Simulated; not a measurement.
# C2H5O2Si: results and run times by method

C2H5O2Si has 10 atoms, and is taken here with a charge of +1 and with spin multiplicity 1. A run at the ωB97X-V/6-31G* level (84 basis functions) needed 1.9 s, on 4 threads of an Intel Xeon Platinum 8488C (Sapphire Rapids). Every run below took under ten seconds.

Neighbour distances include: Si–O 1.64 Å, Si–C 1.87 Å, C–C 1.30 Å, Si–H 1.48 Å. Single points, computed with an electronic-structure code. Each one ran with 4 threads of an Intel Xeon Platinum 8488C (Sapphire Rapids).

| Method | Basis | Energy (hartree) | Wall time | Notes |
| --- | --- | --- | --- | --- |
| PBEsol-D4 | def2-TZVP (191 functions) | −517.16222 | 4.6 s |  |
| ωB97X-V | 6-31G* (84 functions) | −518.66181 | 1.9 s | density fitting; also forces |

No ratio is drawn from the two times, since the runs differ in settings.

The ωB97X-V/6-31G* run was launched with `dft run in.yaml --threads 4 --pin off --events-out ev --progress --plain --max-ram 10444MiB`.

Times are wall-clock times, each measured once on a shared host, where other jobs can slow it. The times of the program are those of a development build of December 2026. Unless noted, its times include a search for a lower state from other starts. Results belong to these settings; their convergence is not shown here.
